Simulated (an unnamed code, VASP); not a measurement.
# BeTeSe3 at 2 levels of theory: results, times and hardware

The system is a crystal of composition BeTeSe3. A relaxation of cell and atoms at the r²SCAN+rVV10 level (5 atoms, 4×4×4 k mesh) needed 83 min in VASP, with 1 MPI rank on an AMD EPYC (Zen 5).

Starting cell: 5 atoms, space group R3m, edges of 5.650 Å, angles of 79.1°, 34.35 Å³ per atom. Relaxation of cell and atoms, computed with VASP 6.6.1. Settings: plane waves to 660 eV with PAW (Be, Se, Te); a 4×4×4 k mesh; no spin polarisation. r²SCAN+rVV10 took 83 min with 1 MPI rank on an AMD EPYC (Zen 5). Result: relaxed volume 35.98 Å³/atom, no gap.

The time of r²SCAN+rVV10 includes a first relaxation with PBE, which took 7.5 min.

Starting cell: 5 atoms, space group R3m, edges of 5.126 Å, angles of 89.8°, 26.94 Å³ per atom. Relaxation of cell and atoms, computed with the unnamed code. Settings: plane waves to 420 eV with PAW; a 4×4×4 k mesh; no spin polarisation; PBEsol. Result: relaxed volume 34.35 Å³/atom, no gap.

Each step of the r²SCAN+rVV10 run was launched with `mpirun -np 1 vasp_std > vasp.out`.

Times are wall-clock times, each measured once on a host shared with other jobs, which makes it rough. The results hold for the settings shown, and need not be converged.
